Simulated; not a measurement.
# CaP at 2 levels of theory: results, times and hardware

The system is a crystal of composition CaP. A relaxation of cell and atoms at the r²SCAN level (4 atoms, 6×6×4 k mesh) needed 2.8 min, on 1 thread of a virtual AMD Turin (Zen 5). Every run below took under five minutes.

Starting cell: 4 atoms, space group C2/c, edges of 3.876, 3.876 and 6.853 Å, angles of 97.7°, 97.7° and 72.3°, 24.18 Å³ per atom. Relaxations of cell and atoms, computed with an electronic-structure code. Settings: a 6×6×4 k mesh; no spin polarisation.

| Method | Basis | Relaxed volume (Å³/atom) | Gap (eV) | Wall time | Hardware |
| --- | --- | --- | --- | --- | --- |
| PBE | PAW, 420 eV | 23.42 | none | 76 s | 1 thread, Arm Neoverse V2 |
| r²SCAN | PAW, 500 eV | 23.02 | none | 2.8 min | 1 thread, virtual AMD Turin (Zen 5) |

No ratio is drawn from the two times, since the runs differ in hardware and settings.

The r²SCAN run was launched with `dft run input.yaml --threads 1 --pin off --max-ram 3072MiB --backend cpu --events-out ev --progress --plain --runs-dir out`.

Each time is the wall time of a single run on a shared host, where other jobs can slow it. The times of the program are those of a development build of December 2026. Results belong to these settings; their convergence is not shown here.
